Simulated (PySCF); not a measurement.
# How long does PBE0 take for CH16ClF2N3O2Si6?

CH16ClF2N3O2Si6 (SMILES CO[SiH](F)N[SiH](N[SiH](Cl)N[SiH](F)[SiH3])O[SiH3]) has 31 atoms, and is taken here as neutral and with spin multiplicity 1. An NMR calculation at the PBE0/6-31G* level (270 basis functions) took 2.8 min in PySCF, on 1 thread of an Arm Neoverse V1. Every run below took under five minutes.

Neighbour distances include: Si–Cl 2.01 Å, Si–Si 2.30 Å, Si–F 1.62 to 1.63 Å, Si–O 1.61 to 1.62 Å. NMR calculations, computed with PySCF 2.14.0 (with in-house routines). Settings: 6-31G* (270 functions); density fitting. Each one ran with 1 thread of an Arm Neoverse V1.
- PBE0 (also field gradients and fields on a grid): 2.8 min; mean C shielding 147.0 ppm, mean H shielding 28.25 ppm, HOMO–LUMO gap 7.66 eV
- WP04: 2.2 min; mean C shielding 136.5 ppm, mean H shielding 29.05 ppm, HOMO–LUMO gap 7.03 eV

No cost ratio is given, since the runs differ in settings.

Each time is the wall time of a single run on a host shared with other jobs, which makes it rough. The results hold for the settings shown, and need not be converged.
